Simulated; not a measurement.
# CH2SSi at 2 levels of theory: results, times and hardware

CH2SSi (SMILES C1=[S+][SiH]1) has 5 atoms, and is taken here with a charge of +1 and with spin multiplicity 2. A run at the r²SCAN-D4/def2-SVP level (60 basis functions) needed 3.6 s, on 1 thread of an Arm Neoverse V2. Every run below took under ten seconds.

Neighbour distances include: Si–S 2.21 Å, C–S 1.80 Å, Si–C 1.77 Å, Si–H 1.44 Å. Single points, run with an electronic-structure code. Settings: unrestricted. Hardware for each run: 1 thread of an Arm Neoverse V2.

| Method | Basis | Energy (hartree) | Wall time | Notes |
| --- | --- | --- | --- | --- |
| r²SCAN-D4 | def2-SVP (60 functions) | −726.27575 | 3.6 s | no search from other starts |
| HF | STO-3G (25 functions) | −717.03093 | 0.56 s |  |

No ratio is drawn from the two times, since the runs differ in settings. ⟨S²⟩ of the unrestricted determinant reaches 1.07, against 0.75 for a pure spin state.

The r²SCAN-D4/def2-SVP run was launched with `dft run input.yaml --threads 1 --pin off --max-ram 2610MiB --events-out events.jsonl --progress --plain --runs-dir runs`.

Times are wall-clock times, each measured once on a shared host, where other jobs can slow it. The program was a development build of December 2026, and later builds may differ in speed. Unless noted, its times include a search for a lower state from other starts. Results belong to these settings; their convergence is not shown here.
